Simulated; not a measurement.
# Timings for CHBCl: PBE, CCSD(T) and more

CHBCl has 4 atoms, and is taken here as neutral and with spin multiplicity 2. A run at the CCSD(T)/def2-TZVPP level (118 basis functions) needed 13 s, on 2 threads of an Intel Xeon Platinum 8488C (Sapphire Rapids). Every run below took under a minute.

Neighbour distances: C–Cl 2.07 Å, B–Cl 1.82 Å, B–C 1.48 Å, B–H 1.18 Å. Single points, run with an electronic-structure code. Settings: def2-TZVPP (118 functions); unrestricted. Hardware for each run: 2 threads of an Intel Xeon Platinum 8488C (Sapphire Rapids).

| Method | Energy (hartree) | Correlation energy (hartree) | Wall time | Notes |
| --- | --- | --- | --- | --- |
| PBE-D4 | −523.35226 | – | 1.8 s |  |
| r²SCAN-D4 | −523.55872 | – | 3.1 s |  |
| B3LYP-D4 | −523.65313 | – | 2.3 s |  |
| PBE0-D4 | −523.39328 | – | 2.0 s |  |
| ωB97M-V | −523.57981 | – | 5.0 s |  |
| CCSD(T) | −522.98097 | −0.45871 | 13 s | 7 frozen orbitals |

No ratio to PBE-D4 is drawn for the higher levels, because of different settings or searches for a lower state.

The CCSD(T) run was launched with `dft run in.yaml --threads 2 --pin off --events-out ev --progress --plain --max-ram 4352MiB`.

Times are wall-clock times, each measured once on a shared host, where other jobs can slow it. The times of the program are those of a development build of December 2026. Unless noted, its times include a search for a lower state from other starts. The results hold for the settings shown, and need not be converged.
